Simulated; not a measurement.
# C2H8Al2Br2: results and run times by method

C2H8Al2Br2 (SMILES [CH3][AlH-]1[Br+][AlH-]([CH3])[Br+]1) has 14 atoms, and is taken here as neutral and with spin multiplicity 1. A run at the CCSD(T)/def2-SVP level (168 basis functions) took 70 s, on 4 threads of an Arm Neoverse V1. Every run below took under five minutes.

Neighbour distances: Al–Br 2.47 Å, Al–C 1.94 Å, Al–H 1.58 Å, C–H 1.09 Å. Single points, computed with an electronic-structure code. Each run used 4 threads of an Arm Neoverse V1.

| Method | Basis | Energy (hartree) | Correlation energy (hartree) | HOMO–LUMO gap (eV) | Dipole (D) | Wall time | Notes |
| --- | --- | --- | --- | --- | --- | --- | --- |
| LDA | def2-TZVPP (354 functions) | −5704.40753 | – | 5.25 | – | 3.5 s |  |
| revPBE-D4 | def2-TZVPP (354 functions) | −5713.87148 | – | 5.53 | – | 6.5 s |  |
| B97M-V | def2-TZVPP (354 functions) | −5713.38913 | – | 6.15 | – | 29 s |  |
| r²SCAN-D4 | def2-TZVPP (354 functions) | −5714.29320 | – | 6.14 | 1.21 | 15 s | also forces |
| HSE06-D4 | def2-TZVPP (354 functions) | −5713.49740 | – | 6.70 | – | 15 s |  |
| PBE0-D4 | def2-TZVPP (354 functions) | −5713.50677 | – | 7.46 | – | 16 s |  |
| ωB97X-V | def2-TZVPP (354 functions) | −5713.85197 | – | 11.73 | – | 28 s |  |
| B2PLYP | def2-TZVPP (354 functions) | −5713.33783 | – | – | – | 21 s | 30 frozen orbitals |
| MP2 | def2-TZVPP (354 functions) | −5710.37447 | −1.08629 | – | – | 15 s | 30 frozen orbitals |
| RPA@PBE | def2-TZVPP (354 functions) | −5710.97945 | −1.76853 | – | – | 17 s | 30 frozen orbitals |
| CCSD(T) | def2-SVP (168 functions) | −5709.37281 | −0.97338 | – | – | 70 s | 30 frozen orbitals |

At the same numerical settings on the same kind of machine, B2PLYP/def2-TZVPP took about 5.8 times as long as LDA/def2-TZVPP, MP2/def2-TZVPP about 4.1 times and RPA@PBE/def2-TZVPP about 4.7 times. No ratio to LDA/def2-TZVPP is drawn for r²SCAN-D4/def2-TZVPP or CCSD(T)/def2-SVP, since the runs differ in settings.

The CCSD(T)/def2-SVP run was launched with `dft run in.yaml --threads 4 --pin off --events-out ev --progress --plain --max-ram 11315MiB`.

Each time is the wall time of a single run on a shared host, where other jobs can slow it. The program was a development build of December 2026, and later builds may differ in speed. Unless noted, its times include a search for a lower state from other starts. Results belong to these settings; their convergence is not shown here.
